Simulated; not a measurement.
# RuO2: results and run times by method

RuO2 has 3 atoms, and is taken here with a charge of +1 and with spin multiplicity 2. A run at the RPA@PBE/def2-TZVP level (102 basis functions) needed 7.0 s, on 4 threads of an Arm Neoverse V1, building on an earlier run. Every run below took under a minute.

Neighbour distances: Ru–O 1.63 Å. Single points, run with an electronic-structure code. Settings: def2-TZVP (102 functions); unrestricted; core potential; started from an earlier run. Hardware for each run: 4 threads of an Arm Neoverse V1.

| Method | Energy (hartree) | Correlation energy (hartree) | Wall time | Notes |
| --- | --- | --- | --- | --- |
| PBE-D4 | −244.92174 | – | 6.0 s | no search from other starts |
| B97M-V | −244.96407 | – | 38 s | no search from other starts |
| r²SCAN-D4 | −244.99184 | – | 29 s | no search from other starts |
| HF | −243.45317 | – | 1.7 s | no search from other starts |
| CAM-B3LYP-D4 | −244.89049 | – | 3.2 s | no search from other starts |
| HSE06-D4 | −244.81752 | – | 3.3 s | no search from other starts |
| PBE0-D4 | −244.82333 | – | 12 s | also forces |
| B2PLYP | −244.79049 | – | 5.5 s | 2 frozen orbitals; no search from other starts |
| MP2 | −244.31011 | −0.85694 | 1.2 s | 2 frozen orbitals; no search from other starts |
| RPA@PBE | −244.76928 | −1.43161 | 7.0 s | 2 frozen orbitals; no search from other starts |

No ratio to PBE-D4 is drawn for the higher levels, because of different settings or a start from an earlier run. ⟨S²⟩ of the unrestricted determinant reaches 1.93, against 0.75 for a pure spin state.

The RPA@PBE run was launched with `dft run in.yaml --threads 4 --pin off --events-out ev --progress --plain --max-ram 3916MiB`.

Each time is the wall time of a single run on a shared host, where other jobs can slow it. The times of the program are those of a development build of December 2026. Unless noted, its times include a search for a lower state from other starts. Results belong to these settings; their convergence is not shown here.
